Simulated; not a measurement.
Timings for Al2SiNH7: MP2 and CCSD(T)

Al2SiNH7 has 11 atoms, and is taken here as neutral and with spin multiplicity 1. A run at the CCSD(T)/def2-SVP level (103 basis functions) took 2.6 s, on 2 threads of an Intel Xeon 6975P-C (Granite Rapids).

Neighbour distances include: Al–Si 2.45 Å, Al–Al 2.57 Å, Al–N 2.00 Å, Si–H 1.51 Å. Single points, run with an electronic-structure code. Hardware for each run: 2 threads of an Intel Xeon 6975P-C (Granite Rapids).

Method   Basis                       Energy (hartree)  Correlation energy (hartree)  Wall time  Notes
MP2      def2-TZVPP (255 functions)  −831.89516        −0.51799                      3.6 s      16 frozen orbitals
CCSD(T)  def2-SVP (103 functions)    −831.52885        −0.48727                      2.6 s      16 frozen orbitals

No ratio is drawn from the two times, since the runs differ in settings.

The CCSD(T)/def2-SVP run was launched with:
    dft run input.yaml --threads 2 --pin off --max-ram 4350MiB --events-out events.jsonl --progress --plain --runs-dir runs

Times are wall-clock times, each measured once on a shared host, where other jobs can slow it. The times of the program are those of a development build of December 2026. Unless noted, its times include a search for a lower state from other starts. Results belong to these settings; their convergence is not shown here.
